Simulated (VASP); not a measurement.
# How long does r²SCAN take for Zn?

The system is a crystal of composition Zn. A relaxation of cell and atoms at the r²SCAN level (1 atom, 24×24×22 k mesh) finished in 1.9 h in VASP, with 1 MPI rank on a virtual AMD Turin.

Starting cell: 1 atom, space group P6/mmm, edges of 2.671, 2.671 and 2.496 Å, angles of 90°, 90° and 120°, 15.42 Å³ per atom. Relaxations of cell and atoms, run with VASP 6.6.1. Settings: a 24×24×22 k mesh; no spin polarisation.

| Method | Basis | Relaxed volume (Å³/atom) | Gap (eV) | Wall time | Hardware |
| --- | --- | --- | --- | --- | --- |
| PBEsol | PAW (Zn), 600 eV | 16.25 | none | 7.6 min | 1 MPI rank, Intel Xeon 6975P-C (Granite Rapids) |
| r²SCAN | PAW (Zn), 550 eV | 16.85 | none | 1.9 h | 1 MPI rank, virtual AMD Turin |

No ratio is drawn from the two times, since the runs differ in hardware and settings. The time of r²SCAN includes a first relaxation with PBE, which took 11 min. A busy host probably lengthened the run of r²SCAN.

Each step of the r²SCAN run was launched with `mpirun -np 1 vasp_std > vasp.out`.

Each time is the wall time of a single run on a host shared with other jobs, which makes it rough. The results hold for the settings shown, and need not be converged.
